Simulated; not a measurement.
Timings for C3H11Cl3OSiSn: PBE, CCSD(T) and more

C3H11Cl3OSiSn has 20 atoms, and is taken here as neutral and with spin multiplicity 1. A run at the CCSD(T)/def2-TZVPP level (496 basis functions) needed 42 s, on one NVIDIA H100 GPU and 11 threads of an AMD EPYC 7R13 (Zen 3). Every run below took under a minute.

Neighbour distances include: Sn–O 2.32 Å, Sn–C 2.13 to 2.14 Å, Si–Cl 2.07 to 2.13 Å, Si–O 1.71 Å. The geometry comes from a search for a transition state. Single points, computed with an electronic-structure code. Settings: core potential. Each one ran with one NVIDIA H100 GPU and 11 threads of an AMD EPYC 7R13 (Zen 3).

Method     Basis                       Energy (hartree)  Correlation energy (hartree)  HOMO–LUMO gap (eV)  Wall time  Notes
LDA        def2-TZVPP (496 functions)  −2073.22726       –                             –                   2.5 s
PBE-D4     def2-TZVPP (496 functions)  −2079.91762       –                             –                   2.9 s
B97M-V     def2-TZVPP (496 functions)  −2080.42870       –                             –                   2.9 s
r²SCAN-D4  def2-TZVPP (496 functions)  −2080.73425       –                             –                   2.4 s
B3LYP-D4   def2-TZVPP (496 functions)  −2081.04570       –                             –                   2.6 s
PBE0-D4    def2-TZVPP (496 functions)  −2080.09018       –                             6.66                2.4 s
ωB97M-V    def2-TZVPP (496 functions)  −2080.63952       –                             –                   3.3 s
PBE-QIDH   def2-TZVPP (496 functions)  −2079.52326       –                             –                   3.3 s      28 frozen orbitals
MP2        def2-QZVPP (920 functions)  −2078.16834       −2.16780                      –                   5.5 s      28 frozen orbitals
RPA@PBE    def2-TZVPP (496 functions)  −2078.75052       −2.92766                      –                   3.7 s      28 frozen orbitals
CCSD(T)    def2-TZVPP (496 functions)  −2077.93039       −1.98853                      –                   42 s       28 frozen orbitals

No ratio to PBE-D4/def2-TZVPP is drawn for the higher levels, because of different settings or a GPU on a shared host.

The CCSD(T)/def2-TZVPP run was launched with:
    dft run in.yaml --threads 11 --pin off --events-out ev --progress --plain --max-ram 174080MiB --backend cuda --devices 0, --max-vram 75GiB

Each time is the wall time of a single run on a host shared with other jobs, which makes it rough. The program was a development build of December 2026, and later builds may differ in speed. Unless noted, its times include a search for a lower state from other starts. Results belong to these settings; their convergence is not shown here.
